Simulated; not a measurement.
# The cost of calculations on CH5BF3N

CH5BF3N has 11 atoms, and is taken here with a charge of +1 and with spin multiplicity 2. A run at the PBE0/def2-SVPD level (169 basis functions) finished in 29 s, on 2 threads of an Arm Neoverse V1. Every run below took under a minute.

Neighbour distances include: B–F 1.37 Å, C–N 1.47 Å, B–N 1.66 Å, N–H 1.02 Å. Single point, computed with an electronic-structure code. Settings: def2-SVPD (169 functions); unrestricted. PBE0 took 29 s on 2 threads of an Arm Neoverse V1. Result: energy −419.28753 hartree.

Neighbour distances include: B–F 1.37 Å, C–N 1.47 Å, B–N 1.66 Å, N–H 1.02 Å. Single point with forces, run with an electronic-structure code. Settings: aug-cc-pVDZ (183 functions); unrestricted; density fitting. RPBE took 19 s on 4 threads of an Arm Neoverse V1. Result: energy −420.03864 hartree.

The PBE0/def2-SVPD run was launched with `dft run input.yaml --threads 2 --pin off --max-ram 5220MiB --events-out events.jsonl --progress --plain --runs-dir runs`.

Each time is the wall time of a single run on a shared host, where other jobs can slow it. The times of the program are those of a development build of December 2026. Unless noted, its times include a search for a lower state from other starts. The results hold for the settings shown, and need not be converged.
